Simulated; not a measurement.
# The cost of calculations on Zr2NiP2

The system is a crystal of composition Zr2NiP2. A relaxation of cell and atoms at the r²SCAN level (10 atoms, 12×12×4 k mesh) needed 5.0 min, on 1 thread of an Arm Neoverse V1.

Starting cell: 10 atoms, space group P6_3/mmc, edges of 3.757, 3.757 and 13.115 Å, angles of 90°, 90° and 120°, 16.03 Å³ per atom. Relaxations of cell and atoms, computed with an electronic-structure code. Settings: a 12×12×4 k mesh; no spin polarisation.

| Method | Basis | Relaxed volume (Å³/atom) | Gap (eV) | Wall time | Hardware | Notes |
| --- | --- | --- | --- | --- | --- | --- |
| PBE | PAW, 420 eV | 16.16 | none | 60 s | 4 threads, Arm Neoverse V1 | also fields on a grid |
| r²SCAN | PAW, 500 eV | 16.05 | none | 5.0 min | 1 thread, Arm Neoverse V1 |  |

No ratio is drawn from the two times, since the runs differ in hardware and settings.

The r²SCAN run was launched with `dft run input.yaml --threads 1 --pin off --max-ram 2560MiB --backend cpu --events-out ev --progress --plain --runs-dir out`.

Each time is the wall time of a single run on a host shared with other jobs, which makes it rough. The program was a development build of December 2026, and later builds may differ in speed. Results belong to these settings; their convergence is not shown here.
